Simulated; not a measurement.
# BSiNH6ClF: results and run times by method

BSiNH6ClF has 11 atoms, and is taken here as neutral and with spin multiplicity 1. A geometry optimisation at the PBE0-D4/def2-SVP level (108 basis functions) took 36 s, on 2 threads of an AMD EPYC 7R43 (Zen 3). Every run below took under a minute.

Neighbour distances at the start include: Si–N 1.76 Å, B–F 1.32 Å, B–N 1.48 Å, Cl–H 1.34 Å. No bond of normal length joins BSiNH5F and HCl, which come within 2.26 Å. Geometry optimisation, run with an electronic-structure code. Settings: def2-SVP (108 functions). PBE0-D4 took 36 s on 2 threads of an AMD EPYC 7R43 (Zen 3). Result: energy −932.02178 hartree, dipole 2.65 D.

Neighbour distances at the start include: Si–N 1.77 Å, B–F 1.34 Å, B–N 1.49 Å, Cl–H 1.34 Å. No bond of normal length joins BSiNH5F and HCl, which come within 2.25 Å. Geometry optimisation, run with an electronic-structure code. Settings: def2-SVP (108 functions). PBE-D4 took 24 s on 2 threads of an Intel Xeon Platinum 8488C (Sapphire Rapids). Result: energy −931.93792 hartree, dipole 2.68 D.

The PBE0-D4 run was launched with `dft run input.yaml --threads 2 --pin off --max-ram 3072MiB --backend cpu --events-out ev --progress --plain --runs-dir out`.

Times are wall-clock times, each measured once on a host shared with other jobs, which makes it rough. The program was a development build of December 2026, and later builds may differ in speed. Unless noted, its times include a search for a lower state from other starts. Results belong to these settings; their convergence is not shown here.
